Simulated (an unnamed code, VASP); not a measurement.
# What PBE cost for K2NaMoCl6

The system is a crystal of composition K2NaMoCl6.

Cell: 10 atoms, space group Fm-3m, edges of 7.337 Å, angles of 60°, 27.93 Å³ per atom. Single points with forces, stress, Bader charges, populations and fields on a grid, run with the unnamed code. Settings: plane waves to 420 eV with PAW; a 4×4×4 k mesh; spin-polarised. Each run used 2 threads of an Intel Xeon at 2.5 GHz (Skylake/Cascade Lake).
- LDA: 89 s; gap 1.04 eV, pressure −3.5 GPa, largest force 0.385 eV/Å, net moment 3.00 μB
- PBE: 88 s; gap 1.57 eV, pressure −0.2 GPa, largest force 0.055 eV/Å, net moment 3.00 μB

Another cell: 10 atoms, space group Fm-3m, edges of 7.279 Å, angles of 60°, 27.27 Å³ per atom. Single point with forces and stress, run with VASP 6.6.1. Settings: plane waves to 550 eV with PAW (Cl, K_sv, Mo_sv, Na_pv); a 3×3×3 k mesh; no spin polarisation; r²SCAN+U (U = 2 eV on Mo) with 1 MPI rank on an AMD EPYC (Zen 5). Result: no gap, pressure −0.6 GPa, largest force 0.253 eV/Å.

r²SCAN+U includes a first step with PBE.

Each step of the r²SCAN+U run was launched with `mpirun -np 1 vasp_std > vasp.out`.

Each time is the wall time of a single run on a shared host, where other jobs can slow it. The unnamed code was a development build of December 2026, and later builds may differ in speed. With spin, its times can include a search for a lower state. Gaps are read on the k mesh, which can miss the band edges. Results belong to these settings; their convergence is not shown here.
